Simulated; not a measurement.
# C5H4F2OS: results and run times by method

C5H4F2OS (SMILES FCSc1ccoc1F) has 13 atoms, and is taken here as neutral and with spin multiplicity 1. A run at the CCSD(T)/def2-SVP level (150 basis functions) took 53 s, on 4 threads of an Arm Neoverse V1. Every run below took under a minute.

Neighbour distances include: C–S 1.76 to 1.82 Å, C–F 1.31 to 1.37 Å, C–O 1.33 to 1.38 Å, C–C 1.36 to 1.45 Å. Single points, run with an electronic-structure code. Each run used 4 threads of an Arm Neoverse V1.
- MP2 (def2-TZVPP, 346 functions; 13 frozen orbitals): 14 s; energy −864.77190 hartree, correlation energy −1.68767 hartree
- CCSD(T) (def2-SVP, 150 functions; 13 frozen orbitals): 53 s; energy −863.80618 hartree, correlation energy −1.41814 hartree

No ratio is drawn from the two times, since the runs differ in settings.

Another geometry was used too. Neighbour distances include: C–S 1.76 to 1.82 Å, C–F 1.32 to 1.36 Å, C–O 1.33 to 1.35 Å, C–C 1.36 to 1.43 Å. Single point, run with an electronic-structure code. Settings: def2-SVP (150 functions); no search from other starts. r²SCAN-D4 took 2.6 s on 4 threads of an Arm Neoverse V1. Result: energy −865.25633 hartree.

The CCSD(T)/def2-SVP run was launched with `dft run input.yaml --threads 4 --pin off --max-ram 7830MiB --events-out events.jsonl --progress --plain --runs-dir runs`.

Each time is the wall time of a single run on a shared host, where other jobs can slow it. The program was a development build of December 2026, and later builds may differ in speed. Unless noted, its times include a search for a lower state from other starts. Results belong to these settings; their convergence is not shown here.
